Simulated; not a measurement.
# How long does HSE06 take for Ag8Br5Cl3?

The system is a periodic cell of composition Ag8Br5Cl3. A run at the HSE06 level (64 atoms, 1×1×1 k mesh) finished in 25 s, on one NVIDIA GB200 GPU and 8 threads of an Arm Neoverse V2. Every run below took under a minute.

Cell: 64 atoms, space group P1, edges of 11.186 Å, angles of 90°, 21.87 Å³ per atom. Single point with forces, populations and analysis of states, computed with an electronic-structure code. Settings: plane waves to 420 eV with PAW; a 1×1×1 k mesh; no spin polarisation. HSE06 took 25 s on one NVIDIA GB200 GPU and 8 threads of an Arm Neoverse V2. Result: gap 2.01 eV, largest force 0.042 eV/Å.

Starting cell: 64 atoms, space group P1, edges of 11.177 Å, angles of 90°, 21.82 Å³ per atom. Relaxation of the atoms and part of the cell, run with an electronic-structure code. Further output: populations. Settings: plane waves to 420 eV with PAW; a 1×1×1 shifted k mesh; no spin polarisation; symmetry off. PBEsol took 5.5 s on one NVIDIA GB200 GPU and 8 threads of an Arm Neoverse V2. Result: relaxed volume 21.87 Å³/atom, gap 1.58 eV.

The HSE06 run was launched with `dft run in.yaml --threads 8 --pin off --max-ram 118750MiB --runs-dir r --events-out ev --progress --plain --backend cuda --devices 0, --max-vram 170GiB`.

Times are wall-clock times, each measured once on a shared host, where other jobs can slow it. Other jobs may have used the GPU too. The times of the program are those of a development build of December 2026. Gaps are read on the k mesh, which can miss the band edges. The results hold for the settings shown, and need not be converged.
